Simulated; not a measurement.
The cost of calculations on GaSiPH6

GaSiPH6 (SMILES P[SiH2][GaH2]) has 9 atoms, and is taken here as neutral and with spin multiplicity 1. A run at the CCSD(T)/def2-TZVPP level (216 basis functions) took 94 s, on 2 threads of an Arm Neoverse V2.

Neighbour distances include: Ga–Si 2.41 Å, Si–P 2.27 Å, Ga–H 1.57 Å, P–H 1.42 Å. Single points, run with an electronic-structure code. Each one ran with 2 threads of an Arm Neoverse V2.

Method     Basis                       Energy (hartree)  Correlation energy (hartree)  HOMO–LUMO gap (eV)  Dipole (D)  Wall time  Notes
LDA        def2-TZVPP (216 functions)  −2553.79876       –                             3.26                –           1.6 s
revPBE-D4  def2-TZVPP (216 functions)  −2559.06366       –                             3.49                –           2.7 s
B97M-V     def2-TZVPP (216 functions)  −2558.78320       –                             3.78                –           14 s
r²SCAN-D4  def2-TZVPP (216 functions)  −2559.24227       –                             3.87                0.70        6.5 s      also forces
HSE06-D4   def2-TZVPP (216 functions)  −2558.78968       –                             4.49                –           4.9 s
PBE0-D4    def2-TZVPP (216 functions)  −2558.80506       –                             5.25                –           4.6 s
ωB97X-V    def2-TZVPP (216 functions)  −2559.03090       –                             9.39                –           12 s
PBE-QIDH   def2-TZVPP (216 functions)  −2558.28716       –                             –                   –           7.0 s      19 frozen orbitals
MP2        def2-QZVPP (409 functions)  −2557.26307       −0.78629                      –                   –           25 s       19 frozen orbitals
RPA@PBE    def2-TZVPP (216 functions)  −2557.28779       −0.93266                      –                   –           5.5 s      19 frozen orbitals
CCSD(T)    def2-TZVPP (216 functions)  −2557.00594       −0.58851                      –                   –           94 s       19 frozen orbitals

With matching settings and hardware, PBE-QIDH/def2-TZVPP took about 4.4 times as long as LDA/def2-TZVPP, RPA@PBE/def2-TZVPP about 3.4 times and CCSD(T)/def2-TZVPP about 58 times. No ratio to LDA/def2-TZVPP is drawn for r²SCAN-D4/def2-TZVPP or MP2/def2-QZVPP, since the runs differ in settings.

The CCSD(T)/def2-TZVPP run was launched with:
    dft run in.yaml --threads 2 --pin off --events-out ev --progress --plain --max-ram 4352MiB

Each time is the wall time of a single run on a host shared with other jobs, which makes it rough. The program was a development build of December 2026, and later builds may differ in speed. Unless noted, its times include a search for a lower state from other starts. Results belong to these settings; their convergence is not shown here.
